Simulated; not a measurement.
# What PBE and PBE0 cost for Hg3S2

Hg3S2 has 5 atoms, and is taken here with a charge of −1 and with spin multiplicity 2. A run at the PBE0-D4/def2-TZVPD level (230 basis functions) took 17 s, on 4 threads of an Arm Neoverse V2.

Neighbour distances: Hg–Hg 2.99 Å, Hg–S 2.61 to 2.78 Å, S–S 2.33 Å. Single points, computed with an electronic-structure code. Settings: def2-TZVPD (230 functions); unrestricted; no search from other starts; core potential. Hardware for each run: 4 threads of an Arm Neoverse V2.

| Method | Energy (hartree) | Wall time | Notes |
| --- | --- | --- | --- |
| PBE-D4 | −1256.79296 | 8.0 s | started from an earlier run |
| r²SCAN-D4 | −1257.15574 | 24 s | started from an earlier run |
| PBE0-D4 | −1256.71853 | 17 s |  |

No ratio to PBE-D4 is drawn for r²SCAN-D4 or PBE0-D4, because of different settings or a start from an earlier run.

The PBE0-D4 run was launched with `dft run in.yaml --threads 4 --pin off --events-out ev --progress --plain --max-ram 4787MiB`.

Each time is the wall time of a single run on a host shared with other jobs, which makes it rough. The program was a development build of December 2026, and later builds may differ in speed. The results hold for the settings shown, and need not be converged.
